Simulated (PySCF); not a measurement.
# What WP04 and PBE0 cost for C8H9P2

C8H9P2 (SMILES C=Cc1pc(C=C)c(C)[p-]1) has 19 atoms, and is taken here with a charge of −1 and with spin multiplicity 1. An NMR calculation at the PBE0/pcSseg-1 level (229 basis functions) finished in 75 s in PySCF, on 1 thread of an Arm Neoverse N1. Every run below took under five minutes.

Neighbour distances: C–P 1.75 to 1.77 Å, C–C 1.35 to 1.51 Å, C–H 1.09 to 1.11 Å. NMR calculations, run with PySCF 2.14.0 (with in-house routines). Settings: pcSseg-1 (229 functions); density fitting. Each run used 1 thread of an Arm Neoverse N1.

| Method | Mean C shielding (ppm) | Mean H shielding (ppm) | HOMO–LUMO gap (eV) | Wall time | Notes |
| --- | --- | --- | --- | --- | --- |
| PBE0 | 55.4 | 26.50 | 4.00 | 75 s | continuum solvent, chloroform |
| WP04 | 44.2 | 27.41 | 3.07 | 77 s |  |

No ratio is drawn from the two times, since the runs differ in settings.

Times are wall-clock times, each measured once on a shared host, where other jobs can slow it. The results hold for the settings shown, and need not be converged.
